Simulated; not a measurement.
# GeH6Se: results and run times by method

GeH6Se has 8 atoms, and is taken here as neutral and with spin multiplicity 1. A run at the CCSD(T)/def2-TZVPP level (180 basis functions) needed 43 s, on 4 threads of an Arm Neoverse V1. Every run below took under a minute.

Neighbour distances: Ge–Se 2.36 Å, Se–H 1.47 Å, Ge–H 1.53 to 1.54 Å, H–H 0.75 Å. No bond of normal length joins GeH4Se and H2, which come within 3.05 Å. The geometry need not be a minimum. Single points, computed with an electronic-structure code. Each run used 4 threads of an Arm Neoverse V1.

| Method | Basis | Energy (hartree) | Correlation energy (hartree) | HOMO–LUMO gap (eV) | Wall time | Notes |
| --- | --- | --- | --- | --- | --- | --- |
| LDA | def2-TZVPP (180 functions) | −4475.49261 | – | – | 0.70 s |  |
| PBE-D4 | def2-TZVPP (180 functions) | −4481.46076 | – | – | 1.1 s |  |
| B97M-V | def2-TZVPP (180 functions) | −4481.32496 | – | – | 5.0 s |  |
| r²SCAN-D4 | def2-TZVPP (180 functions) | −4482.12613 | – | – | 2.3 s |  |
| HF | STO-3G (42 functions) | −4428.78428 | – | – | 0.15 s |  |
| B3LYP-D4 | def2-TZVPP (180 functions) | −4482.25100 | – | – | 1.6 s |  |
| PBE0-D4 | def2-TZVPP (180 functions) | −4481.59934 | – | 6.65 | 1.8 s |  |
| ωB97M-V | def2-TZVPP (180 functions) | −4481.87046 | – | – | 4.9 s |  |
| PBE-QIDH | def2-TZVPP (180 functions) | −4480.95405 | – | – | 3.0 s | 18 frozen orbitals |
| MP2 | def2-QZVPP (358 functions) | −4479.92507 | −1.14416 | – | 11 s | 18 frozen orbitals |
| RPA@PBE | def2-TZVPP (180 functions) | −4479.58705 | −0.94495 | – | 2.3 s | 18 frozen orbitals |
| CCSD(T) | def2-TZVPP (180 functions) | −4479.31440 | −0.62380 | – | 43 s | 18 frozen orbitals |

At the same numerical settings on the same kind of machine, PBE-QIDH/def2-TZVPP took about 2.6 times as long as PBE-D4/def2-TZVPP, RPA@PBE/def2-TZVPP about 2.0 times and CCSD(T)/def2-TZVPP about 37 times. No ratio to PBE-D4/def2-TZVPP is drawn for MP2/def2-QZVPP, since the runs differ in settings.

The CCSD(T)/def2-TZVPP run was launched with `dft run in.yaml --threads 4 --pin off --events-out ev --progress --plain --max-ram 9574MiB`.

Times are wall-clock times, each measured once on a host shared with other jobs, which makes it rough. The program was a development build of December 2026, and later builds may differ in speed. Unless noted, its times include a search for a lower state from other starts. Results belong to these settings; their convergence is not shown here.
